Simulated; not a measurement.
# The cost of calculations on Ti24SbO47

The system is a supercell of composition Ti24SbO47 with a charge of −1 per cell. A relaxation of the atoms at the HSE06 level (72 atoms, 1×1×1 shifted k mesh) finished in 2.4 min, on one NVIDIA GB200 GPU and 8 threads of an Arm Neoverse V2. Every run below took under five minutes.

Starting cell: 72 atoms, edges of 9.183, 9.183 and 8.817 Å, angles of 90°, 10.33 Å³ per atom. Relaxation of the atoms, computed with an electronic-structure code. Further output: populations and analysis of states. Settings: plane waves to 420 eV with PAW; a 1×1×1 shifted k mesh; no spin polarisation; symmetry off. HSE06 took 2.4 min on one NVIDIA GB200 GPU and 8 threads of an Arm Neoverse V2. Result: gap 0.46 eV.

At one k point in this cell, the results of HSE06 may be off.

Starting cell: 72 atoms, edges of 9.183, 9.183 and 8.817 Å, angles of 90°, 10.33 Å³ per atom. Its atoms' positions may differ from those above. Relaxation of the atoms, run with an electronic-structure code. Further output: populations. Settings: plane waves to 420 eV with PAW; a 1×1×1 shifted k mesh; no spin polarisation; symmetry off. PBEsol took 18 s on one NVIDIA GB200 GPU and 8 threads of an Arm Neoverse V2. Result: gap 0.05 eV.

The HSE06 run was launched with `dft run in.yaml --threads 8 --pin off --max-ram 118750MiB --runs-dir r --events-out ev --progress --plain --backend cuda --devices 0, --max-vram 170GiB`.

Each time is the wall time of a single run on a host shared with other jobs, which makes it rough. Other jobs may have used the GPU too. The program was a development build of December 2026, and later builds may differ in speed. Gaps lie between the cell's highest filled and lowest empty level on the k mesh. The 1×1×1 mesh is coarse, and a denser one would cost more. The results hold for the settings shown, and need not be converged.
